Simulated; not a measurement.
# How long does r²SCAN take for GaAlGeHO?

GaAlGeHO (SMILES [O]1[AlH-]2[Ge][Ga]12) has 5 atoms, and is taken here with a charge of −1 and with spin multiplicity 1. A run at the r²SCAN-D4/def2-SVPD level (131 basis functions) needed 7.8 s, on 2 threads of an Arm Neoverse N1.

Neighbour distances include: Ga–Ge 2.43 Å, Al–Ge 2.40 Å, Ga–Al 2.83 Å, Ga–O 1.82 Å. Single points, run with an electronic-structure code. Each one ran with 2 threads of an Arm Neoverse N1.
- r²SCAN-D4 (def2-SVPD, 131 functions; no search from other starts): 7.8 s; energy −4319.48484 hartree
- HF (STO-3G, 51 functions): 6.0 s; energy −4265.88295 hartree

No ratio is drawn from the two times, since the runs differ in settings.

The r²SCAN-D4/def2-SVPD run was launched with `dft run input.yaml --threads 2 --pin off --max-ram 4350MiB --events-out events.jsonl --progress --plain --runs-dir runs`.

Times are wall-clock times, each measured once on a host shared with other jobs, which makes it rough. The times of the program are those of a development build of December 2026. Unless noted, its times include a search for a lower state from other starts. Results belong to these settings; their convergence is not shown here.
